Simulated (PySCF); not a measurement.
# C2H7AsBNO: results and run times by method

C2H7AsBNO has 13 atoms, and is taken here as neutral and with spin multiplicity 1. A TDDFT calculation at the PBE0/def2-SVPD level (197 basis functions) took 22 s in PySCF, on 1 thread of an Arm Neoverse V2. Every run below took under a minute.

Neighbour distances include: C–O 1.41 Å, B–O 1.32 Å, C–N 1.15 Å, B–C 1.54 Å. No bond of normal length joins C2H4BNO and AsH3, which come within 2.87 Å. TDDFT calculation with polarisability, computed with PySCF 2.14.0 (with in-house routines). Settings: def2-SVPD (197 functions); density fitting. PBE0 (6 singlets and 2 triplets) took 22 s on 1 thread of an Arm Neoverse V2. Result: lowest singlet excitation 4.53 eV, HOMO–LUMO gap 5.57 eV.

Another geometry was used too. Neighbour distances include: C–O 1.41 Å, B–O 1.33 Å, C–N 1.16 Å, B–C 1.55 Å. No bond of normal length joins C2H4BNO and AsH3, which come within 3.21 Å. TDDFT calculation with polarisability, computed with PySCF 2.14.0 (with in-house routines). Settings: def2-SVPD (197 functions); density fitting; continuum solvent, methanol. ωB97X-D (6 singlets) took 21 s on 1 thread of an Intel Xeon 6975P-C (Granite Rapids). Result: lowest singlet excitation 6.04 eV, HOMO–LUMO gap 9.38 eV.

Times are wall-clock times, each measured once on a host shared with other jobs, which makes it rough. The results hold for the settings shown, and need not be converged.
